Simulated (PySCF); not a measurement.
# What PBE and CCSD(T) cost for TiH2OCl4

TiH2OCl4 has 8 atoms, and is taken here as neutral and with spin multiplicity 1. A run at the CCSD(T)/def2-SVP level (127 basis functions) took 3.1 min in PySCF, on 2 threads of an Intel Xeon Platinum 8259CL (Cascade Lake). Every run below took under five minutes.

Neighbour distances include: Ti–Cl 2.17 to 2.70 Å, Ti–O 1.90 Å, Ti–H 2.34 Å, Cl–H 1.47 Å. The geometry comes from a search for a transition state. Single points, computed with PySCF 2.14.0. Settings: density fitting. Each run used 2 threads of an Intel Xeon Platinum 8259CL (Cascade Lake).

| Method | Basis | Energy (hartree) | Correlation energy (hartree) | HOMO–LUMO gap (eV) | Dipole (D) | Wall time | Notes |
| --- | --- | --- | --- | --- | --- | --- | --- |
| PBE-D4 | def2-TZVPP (291 functions) | −2766.02818 | – | 2.97 | 2.75 | 43 s |  |
| SVWN5 | def2-TZVPP (291 functions) | −2758.59795 | – | 2.89 | 2.77 | 33 s |  |
| r²SCAN-D4 | def2-TZVPP (291 functions) | −2766.88501 | – | 3.31 | 2.84 | 62 s |  |
| B3LYP-D4 | def2-TZVPP (291 functions) | −2767.14013 | – | 4.71 | 2.80 | 32 s |  |
| PBE0-D4 | def2-TZVPP (291 functions) | −2766.16624 | – | 5.24 | 2.84 | 33 s |  |
| ωB97M-V | def2-TZVPP (291 functions) | −2766.86260 | – | 9.61 | 2.86 | 2.4 min |  |
| B2PLYP | def2-TZVPP (291 functions) | −2766.32059 | – | – | – | 30 s | 26 frozen orbitals |
| MP2 | def2-TZVPP (291 functions) | −2764.21294 | −1.47580 | – | – | 10 s | 26 frozen orbitals |
| CCSD(T) | def2-SVP (127 functions) | −2763.03521 | −1.15519 | – | – | 3.1 min | 26 frozen orbitals |

At the same numerical settings on the same kind of machine, ωB97M-V/def2-TZVPP took about 3.3 times as long as PBE-D4/def2-TZVPP, B2PLYP/def2-TZVPP about 0.70 times and MP2/def2-TZVPP about 0.24 times. A ratio under one can come from fewer iterations or a quieter host. No ratio to PBE-D4/def2-TZVPP is drawn for CCSD(T)/def2-SVP, since the runs differ in settings.

The CCSD(T)/def2-SVP run was launched with `python input.py`.

Times are wall-clock times, each measured once on a host shared with other jobs, which makes it rough. Results belong to these settings; their convergence is not shown here.
